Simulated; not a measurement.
Li6N3 at 3 levels of theory: results, times and hardware

Li6N3 has 9 atoms, and is taken here as neutral and with spin multiplicity 2. A run at the PBE0-D4/def2-TZVPD level (213 basis functions) finished in 15 s, on 4 threads of an Arm Neoverse V2, building on an earlier run. Every run below took under a minute.

Neighbour distances: N–N 1.14 Å, Li–N 1.90 to 2.16 Å, Li–Li 2.52 to 2.91 Å. Single points, run with an electronic-structure code. Settings: def2-TZVPD (213 functions); unrestricted; no search from other starts; started from an earlier run. Hardware for each run: 4 threads of an Arm Neoverse V2.

Method     Energy (hartree)  Wall time
PBE-D4     −209.21810        6.0 s
r²SCAN-D4  −209.40927        28 s
PBE0-D4    −209.21626        15 s

No ratio to PBE-D4 is drawn for r²SCAN-D4 or PBE0-D4, because of a start from an earlier run. ⟨S²⟩ of the unrestricted determinant reaches 1.00, against 0.75 for a pure spin state.

The PBE0-D4 run was launched with:
    dft run in.yaml --threads 4 --pin off --events-out ev --progress --plain --max-ram 3916MiB

Each time is the wall time of a single run on a shared host, where other jobs can slow it. The program was a development build of December 2026, and later builds may differ in speed. Results belong to these settings; their convergence is not shown here.
